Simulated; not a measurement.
C2H6Li2O2: results and run times by method

C2H6Li2O2 has 12 atoms, and is taken here as neutral and with spin multiplicity 1. A run at the CCSD(T)/def2-TZVP level (188 basis functions) needed 59 s, on 4 threads of an Arm Neoverse V1, building on an earlier run.

Neighbour distances: C–O 1.38 Å, Li–O 1.77 to 1.78 Å, Li–Li 2.26 Å, C–H 1.11 to 1.12 Å. Single points, run with an electronic-structure code. Settings: def2-TZVP (188 functions); no search from other starts; started from an earlier run. Hardware for each run: 4 threads of an Arm Neoverse V1.

Method      Energy (hartree)  Correlation energy (hartree)  HOMO–LUMO gap (eV)  Wall time  Notes
PBE-D4      −245.21549        –                             3.66                1.4 s
revPBE-D4   −245.46969        –                             3.58                1.4 s
r²SCAN-D4   −245.39413        –                             4.55                2.9 s
HF          −244.06329        –                             10.96               0.80 s
BHLYP-D4    −245.41154        –                             7.55                1.8 s
r²SCAN0-D4  −245.36216        –                             6.31                3.0 s
ωB97M-V     −245.41931        –                             8.75                6.5 s
B2PLYP      −245.34309        –                             –                   3.1 s      4 frozen orbitals
RPA@PBE     −245.49596        −1.48299                      –                   3.4 s      4 frozen orbitals
CCSD(T)     −245.04641        −0.98312                      –                   59 s       4 frozen orbitals

No ratio to PBE-D4 is drawn for the higher levels, because of a start from an earlier run.

The CCSD(T) run was launched with:
    dft run in.yaml --threads 4 --pin off --events-out ev --progress --plain --max-ram 3916MiB

Times are wall-clock times, each measured once on a shared host, where other jobs can slow it. The times of the program are those of a development build of December 2026. The results hold for the settings shown, and need not be converged.
